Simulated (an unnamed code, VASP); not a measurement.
# In12Se11 at 4 levels of theory: results, times and hardware

The system is a supercell of composition In12Se11 with a charge of −1 per cell.

Cell: 23 atoms, edges of 7.947, 11.921 and 8.447 Å, angles of 76.4°, 76.4° and 60°, 29.00 Å³ per atom. Single points with forces, run with the unnamed code. Settings: a 1×1×1 shifted k mesh; spin-polarised; total moment held.
- LDA (plane waves to 420 eV with PAW (an earlier set)): 4.9 s on 8 threads of an Intel Xeon 6975P-C (Granite Rapids); gap 0.14 eV, largest force 0.154 eV/Å, net moment 1.00 μB
- PBEsol (plane waves to 550 eV with PAW (an earlier set)): 8.3 s on 8 threads of an Intel Xeon 6975P-C (Granite Rapids); gap 0.20 eV, largest force 0.026 eV/Å, net moment 1.00 μB
- r²SCAN (plane waves to 500 eV with PAW (an earlier set)): 12 s on 8 threads of an Intel Xeon 6975P-C (Granite Rapids); gap 0.42 eV, largest force 0.178 eV/Å, net moment 1.00 μB
- r²SCAN (plane waves to 500 eV with PAW (an earlier set)): 6.8 s on one NVIDIA H100 GPU and 2 threads of an AMD EPYC 7R13 (Zen 3); gap 0.42 eV, largest force 0.178 eV/Å, net moment 1.00 μB

No ratio to LDA is drawn for r²SCAN (CPU) or r²SCAN (GPU), since the runs differ in hardware or settings.

The cell is the same as above. Single points with forces, stress and populations, run with VASP 6.6.1. Settings: plane waves to 400 eV with PAW (In_d, Se); spin-polarised; total moment held.
- PBEsol (1×1×1 mesh): 1 MPI rank on an Intel Xeon; largest force 0.531 eV/Å, net moment 1.00 μB
- HSE06 (1×1×1 shifted mesh; PRECFOCK = Fast; symmetry off; also field gradients): 1 MPI rank on an AMD EPYC (Zen 5); largest force 0.210 eV/Å, net moment 1.00 μB

Each step of the HSE06 run was launched with `mpirun -np 1 vasp_std > vasp.out`.

Each time is the wall time of a single run on a host shared with other jobs, which makes it rough. Other jobs may have used the GPU too. The unnamed code was a development build of December 2026, and later builds may differ in speed. With spin, its times can include a search for a lower state. Gaps lie between the cell's highest filled and lowest empty level on the k mesh. The 1×1×1 mesh is coarse, and a denser one would cost more. The results hold for the settings shown, and need not be converged.
